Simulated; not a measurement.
# C50H42S10: results and run times by method

C50H42S10 (SMILES Cc1csc(-c2sc(-c3sc(-c4sc(-c5sc(-c6sc(-c7sc(-c8sc(-c9sc(-c%10sccc%10C)cc9C)cc8C)cc7C)cc6C)cc5C)cc4C)cc3C)cc2C)c1) has 102 atoms, and is taken here as neutral and with spin multiplicity 3, which need not be its ground state. A run at the PBE0-D4/def2-SVP level (1090 basis functions) finished in 39 s, on one NVIDIA H100 GPU and 11 threads of an AMD EPYC 7R13 (Zen 3).

Neighbour distances: C–S 1.73 to 1.76 Å, C–C 1.38 to 1.50 Å, C–H 1.10 to 1.11 Å. Single points, computed with an electronic-structure code. Settings: def2-SVP (1090 functions); unrestricted; no search from other starts; density fitting. Each run used one NVIDIA H100 GPU and 11 threads of an AMD EPYC 7R13 (Zen 3).
- PBE-D4 (started from an earlier run): 15 s; energy −5905.94046 hartree
- PBE0-D4: 39 s; energy −5906.39840 hartree

No ratio is drawn from the two times, since the runs differ in settings.

The PBE0-D4 run was launched with `dft run in.yaml --threads 11 --pin off --events-out ev --progress --plain --max-ram 174080MiB --backend cuda --devices 0, --max-vram 75GiB`.

Times are wall-clock times, each measured once on a shared host, where other jobs can slow it. The times of the program are those of a development build of December 2026. The results hold for the settings shown, and need not be converged.
